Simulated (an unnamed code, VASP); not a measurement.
# The cost of calculations on LuInBr6

The system is a crystal of composition LuInBr6. A relaxation of cell and atoms at the r²SCAN+rVV10 level (8 atoms, 4×4×4 k mesh) took 91 s in the unnamed code, on 4 threads of an Arm Neoverse V1.

Starting cell: 8 atoms, space group R-3, edges of 7.475 Å, angles of 111.3°, 37.25 Å³ per atom. Relaxation of cell and atoms, computed with the unnamed code. Further output: fields on a grid. Settings: plane waves to 500 eV with PAW; a 4×4×4 k mesh; no spin polarisation. r²SCAN+rVV10 took 91 s on 4 threads of an Arm Neoverse V1. Result: relaxed volume 33.87 Å³/atom, gap 3.06 eV.

The cell is the same as at the start above. Single point with forces and stress, computed with VASP 6.6.1. Settings: plane waves to 600 eV with PAW (Br, In_d, Lu); a 4×4×4 k mesh; no spin polarisation; PBEsol. Result: gap 2.65 eV, pressure 0.1 GPa, largest force 0.031 eV/Å.

The r²SCAN+rVV10 run was launched with `dft run input.yaml --threads 4 --pin off --max-ram 4608MiB --backend cpu --events-out ev --progress --plain --runs-dir out`.

Times are wall-clock times, each measured once on a shared host, where other jobs can slow it. The unnamed code was a development build of December 2026, and later builds may differ in speed. Gaps are read on the k mesh, which can miss the band edges. The results hold for the settings shown, and need not be converged.
